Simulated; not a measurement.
# CH7AlGeSi at 8 levels of theory: results, times and hardware

CH7AlGeSi has 11 atoms, and is taken here as neutral and with spin multiplicity 1. A run at the CCSD(T)/def2-TZVPP level (261 basis functions) needed 2.9 min, on 4 threads of an Arm Neoverse V1. Every run below took under five minutes.

Neighbour distances include: Al–Ge 2.65 Å, Ge–C 1.91 Å, Al–Si 2.33 Å, Si–C 1.89 Å. Single points, run with an electronic-structure code. Each one ran with 4 threads of an Arm Neoverse V1.

| Method | Basis | Energy (hartree) | Correlation energy (hartree) | HOMO–LUMO gap (eV) | Dipole (D) | Wall time | Notes |
| --- | --- | --- | --- | --- | --- | --- | --- |
| PBE-D4 | def2-TZVPP (261 functions) | −2650.55857 | – | 3.43 | 1.51 | 3.3 s | also forces |
| r²SCAN-D4 | def2-TZVPP (261 functions) | −2651.13044 | – | 3.85 | 1.55 | 7.0 s | also forces |
| B3LYP-D4 | def2-TZVPP (261 functions) | −2651.32210 | – | 4.79 | 1.47 | 7.0 s | also forces |
| PBE0-D4 | def2-TZVPP (261 functions) | −2650.67405 | – | 5.15 | – | 4.4 s |  |
| ωB97X-V | def2-TZVPP (261 functions) | −2650.92701 | – | 9.23 | – | 11 s |  |
| B2PLYP | def2-TZVPP (261 functions) | −2650.55957 | – | – | – | 7.5 s | 20 frozen orbitals |
| MP2 | def2-QZVPP (496 functions) | −2649.11453 | −0.93291 | – | – | 30 s | 20 frozen orbitals |
| CCSD(T) | def2-TZVPP (261 functions) | −2648.84091 | −0.71886 | – | – | 2.9 min | 20 frozen orbitals |

With matching settings and hardware, r²SCAN-D4/def2-TZVPP took about 2.2 times as long as PBE-D4/def2-TZVPP, and B3LYP-D4/def2-TZVPP about 2.2 times. No ratio to PBE-D4/def2-TZVPP is drawn for the other higher levels, since the runs differ in settings.

The CCSD(T)/def2-TZVPP run was launched with `dft run in.yaml --threads 4 --pin off --events-out ev --progress --plain --max-ram 10444MiB`.

Times are wall-clock times, each measured once on a host shared with other jobs, which makes it rough. The times of the program are those of a development build of December 2026. Unless noted, its times include a search for a lower state from other starts. The results hold for the settings shown, and need not be converged.
